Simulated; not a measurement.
# GaSiHOF at 2 levels of theory: results, times and hardware

GaSiHOF (SMILES O=[Si][GaH][F]) has 5 atoms, and is taken here as neutral and with spin multiplicity 2. A run at the r²SCAN-D4/def2-SVP level (83 basis functions) finished in 4.5 s, on 1 thread of an Intel Xeon Platinum 8259CL (Cascade Lake). Every run below took under a minute.

Neighbour distances: Ga–Si 2.55 Å, Ga–F 1.79 Å, Si–O 1.51 Å, Ga–H 1.67 Å. Single points, computed with an electronic-structure code. Settings: unrestricted. Hardware for each run: 1 thread of an Intel Xeon Platinum 8259CL (Cascade Lake).

| Method | Basis | Energy (hartree) | Wall time | Notes |
| --- | --- | --- | --- | --- |
| r²SCAN-D4 | def2-SVP (83 functions) | −2389.42766 | 4.5 s | no search from other starts |
| HF | STO-3G (38 functions) | −2358.97732 | 14 s |  |

No cost ratio is given, since the runs differ in settings. ⟨S²⟩ of the unrestricted determinant reaches 1.88, against 0.75 for a pure spin state.

The r²SCAN-D4/def2-SVP run was launched with `dft run input.yaml --threads 1 --pin off --max-ram 2610MiB --events-out events.jsonl --progress --plain --runs-dir runs`.

Times are wall-clock times, each measured once on a shared host, where other jobs can slow it. The program was a development build of December 2026, and later builds may differ in speed. Unless noted, its times include a search for a lower state from other starts. The results hold for the settings shown, and need not be converged.
